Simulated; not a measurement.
# The cost of calculations on P2H2

P2H2 has 4 atoms, and is taken here as neutral and with spin multiplicity 1. A run at the CCSD(T)/pcseg-1 level (46 basis functions) took 0.43 s, on 1 thread of an Intel Xeon at 2.7 GHz. Every run below took under ten seconds.

Neighbour distances: P–P 1.92 Å. No bond of normal length joins P2, H and H, which come within 0.79 Å. Single points, run with an electronic-structure code. Settings: pcseg-1 (46 functions). Each one ran with 1 thread of an Intel Xeon at 2.7 GHz.

| Method | Energy (hartree) | Correlation energy (hartree) | Wall time | Notes |
| --- | --- | --- | --- | --- |
| PBE | −683.51829 | – | 0.49 s |  |
| RPBE-D3(BJ) | −683.80322 | – | 0.77 s |  |
| r²SCAN-D4 | −683.76952 | – | 1.7 s |  |
| HF | −682.52714 | – | 0.37 s |  |
| B3LYP | −683.87331 | – | 0.95 s |  |
| PBE0 | −683.56008 | – | 0.85 s |  |
| ωB97M-V | −683.76805 | – | 2.3 s |  |
| B2PLYP | −683.55675 | – | 1.0 s | 10 frozen orbitals |
| MP2 | −682.77715 | −0.25001 | 0.31 s | 10 frozen orbitals |
| RPA@PBE | −682.93257 | −0.42081 | 1.3 s | 10 frozen orbitals |
| CCSD(T) | −682.81479 | −0.28765 | 0.43 s | 10 frozen orbitals |

At the same numerical settings on the same kind of machine, ωB97M-V took about 1.4 times as long as r²SCAN-D4, and RPA@PBE about 0.76 times. A ratio under one can come from fewer iterations or a quieter host. No ratio to r²SCAN-D4 is drawn for the other higher levels, because of different settings or a very short run. MP2 gives 87 % of the correlation energy of CCSD(T).

The CCSD(T) run was launched with `dft run run.yaml --threads 1 --pin off --max-ram 2610MiB --events-out events.jsonl --progress --plain --runs-dir runs`.

Times are wall-clock times, each measured once on a host shared with other jobs, which makes it rough. The program was a development build of December 2026, and later builds may differ in speed. Unless noted, its times include a search for a lower state from other starts. Results belong to these settings; their convergence is not shown here.
